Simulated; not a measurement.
# B32As31F at 2 levels of theory: results, times and hardware

The system is a supercell of composition B32As31F with a charge of −1 per cell. A run at the HSE06 level (64 atoms, 1×1×1 shifted k mesh) needed 56 s, on one NVIDIA GB300 GPU and 8 threads of an Arm Neoverse V2.

Cell: 64 atoms, edges of 9.536 Å, angles of 90°, 13.55 Å³ per atom. Single point with forces, populations and analysis of states, computed with an electronic-structure code. Settings: plane waves to 420 eV with PAW; a 1×1×1 shifted k mesh; spin-polarised; symmetry off. HSE06 took 56 s on one NVIDIA GB300 GPU and 8 threads of an Arm Neoverse V2. Result: gap 1.60 eV, largest force 0.624 eV/Å, net moment 1.00 μB.

The forces show that the atoms are well away from equilibrium.

Starting cell: 64 atoms, edges of 9.536 Å, angles of 90°, 13.55 Å³ per atom. Its atoms' positions may differ from those above. Relaxation of the atoms, computed with an electronic-structure code. Further output: populations. Settings: plane waves to 420 eV with PAW; a 1×1×1 shifted k mesh; spin-polarised; symmetry off. PBEsol took 19 s on one NVIDIA GB300 GPU and 8 threads of an Arm Neoverse V2. Result: gap 0.60 eV, net moment 1.00 μB.

The HSE06 run was launched with `dft run in.yaml --threads 8 --pin off --max-ram 118750MiB --runs-dir r --events-out ev --progress --plain --backend cuda --devices 0,`.

Each time is the wall time of a single run on a shared host, where other jobs can slow it. Other jobs may have used the GPU too. The times of the program are those of a development build of December 2026. With spin, its times can include a search for a lower state. Gaps lie between the cell's highest filled and lowest empty level on the k mesh. Some runs may not have reached the lowest state. Results belong to these settings; their convergence is not shown here.
